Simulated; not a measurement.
# How long does r²SCAN take for C2H5MgSi?

C2H5MgSi has 9 atoms, and is taken here with a charge of +1 and with spin multiplicity 1. A run at the r²SCAN-D4/def2-SVP level (89 basis functions) took 1.9 s, on 2 threads of an Arm Neoverse V2. Every run below took under ten seconds.

Neighbour distances include: Mg–Si 2.63 Å, Si–C 1.77 Å, C–C 1.51 Å, Mg–H 1.57 Å. Single points, run with an electronic-structure code. Hardware for each run: 2 threads of an Arm Neoverse V2.
- r²SCAN-D4 (def2-SVP, 89 functions; no search from other starts): 1.9 s; energy −568.10896 hartree
- HF (STO-3G, 33 functions): 0.10 s; energy −560.19737 hartree

No ratio is drawn from the two times, since the runs differ in settings.

The r²SCAN-D4/def2-SVP run was launched with `dft run input.yaml --threads 2 --pin off --max-ram 4350MiB --events-out events.jsonl --progress --plain --runs-dir runs`.

Times are wall-clock times, each measured once on a host shared with other jobs, which makes it rough. The program was a development build of December 2026, and later builds may differ in speed. Unless noted, its times include a search for a lower state from other starts. Results belong to these settings; their convergence is not shown here.
